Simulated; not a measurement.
# C2HPSi: results and run times by method

C2HPSi (SMILES [C]=C=[Si]=P) has 5 atoms, and is taken here as neutral and with spin multiplicity 1. A run at the r²SCAN-D4/def2-SVP level (69 basis functions) needed 0.87 s, on 1 thread of an Intel Xeon 6975P-C (Granite Rapids). Every run below took under ten seconds.

Neighbour distances: Si–P 2.10 Å, Si–C 1.79 Å, C–C 1.25 Å, P–H 1.41 Å. Single points, computed with an electronic-structure code. Each run used 1 thread of an Intel Xeon 6975P-C (Granite Rapids).
- r²SCAN-D4 (def2-SVP, 69 functions; no search from other starts): 0.87 s; energy −707.09818 hartree, HOMO–LUMO gap 2.07 eV
- HF (STO-3G, 29 functions): 0.10 s; energy −697.60214 hartree

No cost ratio is given, since the runs differ in settings.

The r²SCAN-D4/def2-SVP run was launched with `dft run input.yaml --threads 1 --pin off --max-ram 2610MiB --events-out events.jsonl --progress --plain --runs-dir runs`.

Each time is the wall time of a single run on a shared host, where other jobs can slow it. The program was a development build of December 2026, and later builds may differ in speed. Unless noted, its times include a search for a lower state from other starts. The results hold for the settings shown, and need not be converged.
